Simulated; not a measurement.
# CH8Al2Si at 2 levels of theory: results, times and hardware

CH8Al2Si has 12 atoms, and is taken here as neutral and with spin multiplicity 1. A run at the r²SCAN-D4/def2-SVP level (108 basis functions) finished in 1.3 s, on 2 threads of an Intel Xeon 6975P-C (Granite Rapids). Every run below took under ten seconds.

Neighbour distances include: Al–Si 2.51 to 2.57 Å, Al–Al 2.68 Å, Al–C 2.00 Å, Al–H 1.56 to 1.82 Å. Single points, computed with an electronic-structure code. Each run used 2 threads of an Intel Xeon 6975P-C (Granite Rapids).

| Method | Basis | Energy (hartree) | HOMO–LUMO gap (eV) | Wall time | Notes |
| --- | --- | --- | --- | --- | --- |
| r²SCAN-D4 | def2-SVP (108 functions) | −816.73276 | 1.11 | 1.3 s | no search from other starts |
| HF | STO-3G (40 functions) | −805.46332 | – | 0.16 s |  |

No ratio is drawn from the two times, since the runs differ in settings.

The r²SCAN-D4/def2-SVP run was launched with `dft run input.yaml --threads 2 --pin off --max-ram 4350MiB --events-out events.jsonl --progress --plain --runs-dir runs`.

Each time is the wall time of a single run on a shared host, where other jobs can slow it. The times of the program are those of a development build of December 2026. Unless noted, its times include a search for a lower state from other starts. Results belong to these settings; their convergence is not shown here.
